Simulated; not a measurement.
# GeSi3H10 at 3 levels of theory: results, times and hardware

GeSi3H10 (SMILES [SiH3][SiH]([SiH3])[GeH3]) has 14 atoms, and is taken here as neutral and with spin multiplicity 1. A run at the CCSD(T)/def2-SVP level (136 basis functions) finished in 11 s, on 2 threads of an Intel Xeon 6975P-C (Granite Rapids).

Neighbour distances: Ge–Si 2.40 Å, Si–Si 2.35 Å, Ge–H 1.54 Å, Si–H 1.49 to 1.50 Å. Single points, run with an electronic-structure code. Each one ran with 2 threads of an Intel Xeon 6975P-C (Granite Rapids).

| Method | Basis | Energy (hartree) | Correlation energy (hartree) | Wall time | Notes |
| --- | --- | --- | --- | --- | --- |
| MP2 | def2-TZVPP (314 functions) | −2948.66035 | −0.65063 | 11 s | 24 frozen orbitals |
| CCSD(T) | def2-SVP (136 functions) | −2948.07727 | −0.63872 | 11 s | 24 frozen orbitals |

No cost ratio is given, since the runs differ in settings.

Another geometry was used too. Neighbour distances: Ge–Si 2.36 Å, Si–Si 2.33 Å, Ge–H 1.50 Å, Si–H 1.46 to 1.48 Å. Single point, run with an electronic-structure code. Settings: def2-SVP (136 functions); no search from other starts. r²SCAN-D4 took 2.0 s on 2 threads of an Intel Xeon 6975P-C (Granite Rapids). Result: energy −2950.85341 hartree, HOMO–LUMO gap 6.42 eV.

The CCSD(T)/def2-SVP run was launched with `dft run input.yaml --threads 2 --pin off --max-ram 5220MiB --events-out events.jsonl --progress --plain --runs-dir runs`.

Times are wall-clock times, each measured once on a host shared with other jobs, which makes it rough. The times of the program are those of a development build of December 2026. Unless noted, its times include a search for a lower state from other starts. Results belong to these settings; their convergence is not shown here.
